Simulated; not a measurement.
# How long does r²SCAN take for BeZn5Te6?

The system is a crystal of composition BeZn5Te6. A run at the r²SCAN level (12 atoms, 6×6×2 k mesh) took 4.5 min, on 1 thread of an AMD EPYC 9R45 (Zen 5). Every run below took under five minutes.

Cell: 12 atoms, space group P-4m2, edges of 4.303, 4.303 and 18.343 Å, angles of 90°, 28.31 Å³ per atom. Single points with forces and stress, computed with an electronic-structure code. Settings: no spin polarisation.
- LDA (plane waves to 420 eV with PAW; 6×6×2 mesh; also bands on a path, DOS and populations): 2.9 min on 1 thread of an AMD EPYC 9R45 (Zen 5); gap 1.13 eV, pressure −4.0 GPa, largest force 0.161 eV/Å
- PBE (plane waves to 420 eV with PAW; 4×4×1 mesh): 1.3 s on 4 threads of an AMD EPYC 9R45 (Zen 5); gap 1.35 eV, pressure 0.1 GPa, largest force 0.018 eV/Å
- r²SCAN (plane waves to 500 eV with PAW; 6×6×2 mesh; also bands on a path, DOS, populations and fields on a grid): 4.5 min on 1 thread of an AMD EPYC 9R45 (Zen 5); gap 1.90 eV, pressure −1.3 GPa, largest force 0.153 eV/Å

No ratio to PBE is drawn for r²SCAN, since the runs differ in hardware and settings.

The r²SCAN run was launched with `dft run input.yaml --threads 1 --pin off --max-ram 2560MiB --backend cpu --events-out ev --progress --plain --runs-dir out`.

Each time is the wall time of a single run on a shared host, where other jobs can slow it. The program was a development build of December 2026, and later builds may differ in speed. Gaps are read on the k mesh, which can miss the band edges. Results belong to these settings; their convergence is not shown here.
